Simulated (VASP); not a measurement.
# The cost of calculations on GeH3

The system is a periodic cell of composition GeH3. A run at the r²SCAN level (4 atoms, 1×1×1 k mesh) finished in 21 min in VASP, with 1 MPI rank on an Intel Xeon.

Starting cell: 4 atoms, edges of 15.000, 15.500 and 16.000 Å, angles of 90°. Relaxations of the atoms, computed with VASP 6.6.1. Further output: populations. Settings: plane waves to 450 eV with PAW (Ge_d, H); a 1×1×1 k mesh; spin-polarised; symmetry off. Hardware for each run: 1 MPI rank on an AMD EPYC (Zen 5).
- PBE: 55 min; gap 1.43 eV, net moment 1.00 μB
- PBEsol: 57 min; gap 1.44 eV, net moment 1.00 μB

No cost ratio is given, because of possibly different numbers of steps.

Cell: 4 atoms, edges of 15.000, 15.500 and 16.000 Å, angles of 90°. Its atoms' positions may differ from those above. Single point with forces, stress and populations, run with VASP 6.6.1. Settings: plane waves to 450 eV with PAW (Ge_d, H); a 1×1×1 k mesh; spin-polarised; symmetry off. r²SCAN took 21 min with 1 MPI rank on an Intel Xeon. Result: gap 2.29 eV, largest force 0.032 eV/Å, net moment 1.00 μB.

The time of r²SCAN includes a first step with PBE, which took 7.7 min.

Each step of the r²SCAN run was launched with `mpirun -np 1 vasp_gam > vasp.out`.

Each time is the wall time of a single run on a shared host, where other jobs can slow it. Gaps lie between the cell's highest filled and lowest empty level on the k mesh. Results belong to these settings; their convergence is not shown here.
